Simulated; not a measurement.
# Timings for CH6OS2Si: LDA, CCSD(T) and more

CH6OS2Si (SMILES CSS[SiH2]O) has 11 atoms, and is taken here as neutral and with spin multiplicity 1. A run at the CCSD(T)/def2-TZVPP level (272 basis functions) finished in 2.6 min, on 4 threads of an Arm Neoverse V2. Every run below took under five minutes.

Neighbour distances include: S–S 2.06 Å, Si–S 2.14 Å, C–S 1.80 Å, Si–O 1.64 Å. Single points, run with an electronic-structure code. Each one ran with 4 threads of an Arm Neoverse V2.

| Method | Basis | Energy (hartree) | Correlation energy (hartree) | HOMO–LUMO gap (eV) | Dipole (D) | Wall time | Notes |
| --- | --- | --- | --- | --- | --- | --- | --- |
| LDA | def2-TZVPP (272 functions) | −1198.15291 | – | 3.71 | – | 1.3 s |  |
| BLYP-D4 | def2-TZVPP (272 functions) | −1202.95764 | – | 3.80 | – | 2.0 s |  |
| B97M-V | def2-TZVPP (272 functions) | −1202.68407 | – | 4.42 | – | 8.5 s |  |
| r²SCAN-D4 | def2-TZVPP (272 functions) | −1202.84461 | – | 4.23 | 2.45 | 4.9 s | also forces |
| BHLYP-D4 | def2-TZVPP (272 functions) | −1202.92824 | – | 8.12 | – | 3.3 s |  |
| HSE06-D4 | def2-TZVPP (272 functions) | −1202.43526 | – | 5.19 | – | 3.5 s |  |
| PBE0-D4 | def2-TZVPP (272 functions) | −1202.46296 | – | 5.97 | – | 3.3 s |  |
| B2PLYP | def2-TZVPP (272 functions) | −1202.52010 | – | – | – | 5.5 s | 17 frozen orbitals |
| MP2 | def2-QZVPP (504 functions) | −1201.38856 | −0.96679 | – | – | 20 s | 17 frozen orbitals |
| RPA@PBE | def2-TZVPP (272 functions) | −1201.80765 | −1.49265 | – | – | 4.9 s | 17 frozen orbitals |
| CCSD(T) | def2-TZVPP (272 functions) | −1201.37344 | −0.98926 | – | – | 2.6 min | 17 frozen orbitals |

On like hardware and at like settings, B2PLYP/def2-TZVPP took about 4.2 times as long as LDA/def2-TZVPP, RPA@PBE/def2-TZVPP about 3.7 times and CCSD(T)/def2-TZVPP about 120 times. No ratio to LDA/def2-TZVPP is drawn for r²SCAN-D4/def2-TZVPP or MP2/def2-QZVPP, since the runs differ in settings.

The CCSD(T)/def2-TZVPP run was launched with `dft run in.yaml --threads 4 --pin off --events-out ev --progress --plain --max-ram 10444MiB`.

Times are wall-clock times, each measured once on a host shared with other jobs, which makes it rough. The program was a development build of December 2026, and later builds may differ in speed. Unless noted, its times include a search for a lower state from other starts. Results belong to these settings; their convergence is not shown here.
